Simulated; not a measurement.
How long does CCSD(T) take for C2H7Cl2NSi2?

C2H7Cl2NSi2 (SMILES C=C[SiH2]N[SiH](Cl)Cl) has 14 atoms, and is taken here as neutral and with spin multiplicity 1. A run at the CCSD(T)/def2-TZVPP level (359 basis functions) needed 11 s, on one NVIDIA H100 GPU and 2 threads of an AMD EPYC 7R13 (Zen 3).

Neighbour distances include: Si–Cl 2.04 to 2.05 Å, Si–N 1.70 to 1.74 Å, Si–C 1.85 Å, C–C 1.33 Å. Single points, run with an electronic-structure code. Hardware for each run: one NVIDIA H100 GPU and 2 threads of an AMD EPYC 7R13 (Zen 3).

Method     Basis                       Energy (hartree)  Correlation energy (hartree)  HOMO–LUMO gap (eV)  Dipole (D)  Wall time  Notes
PBE-D4     def2-TZVPP (359 functions)  −1633.96787       –                             5.20                1.51        6.0 s      also forces
r²SCAN-D4  def2-TZVPP (359 functions)  −1634.62550       –                             5.70                1.57        6.5 s      also forces
PBE0-D4    def2-TZVPP (359 functions)  −1634.11570       –                             7.47                –           5.5 s
ωB97M-V    def2-TZVPP (359 functions)  −1634.67019       –                             11.78               1.54        10 s       also forces
ωB97X-V    def2-TZVPP (359 functions)  −1634.54691       –                             12.05               –           4.5 s
B2PLYP     def2-TZVPP (359 functions)  −1634.19603       –                             –                   –           6.5 s      23 frozen orbitals
MP2        def2-QZVPP (661 functions)  −1632.68011       −1.24263                      –                   –           6.5 s      23 frozen orbitals
CCSD(T)    def2-TZVPP (359 functions)  −1632.66467       −1.27724                      –                   –           11 s       23 frozen orbitals

No ratio to PBE-D4/def2-TZVPP is drawn for the higher levels, because of different settings or a GPU on a shared host.

The CCSD(T)/def2-TZVPP run was launched with:
    dft run in.yaml --threads 2 --pin off --events-out ev --progress --plain --max-ram 32768MiB --backend cuda --devices 0, --max-vram 18GiB

Times are wall-clock times, each measured once on a host shared with other jobs, which makes it rough. Other jobs may have used the GPU too. The program was a development build of December 2026, and later builds may differ in speed. Unless noted, its times include a search for a lower state from other starts. Results belong to these settings; their convergence is not shown here.
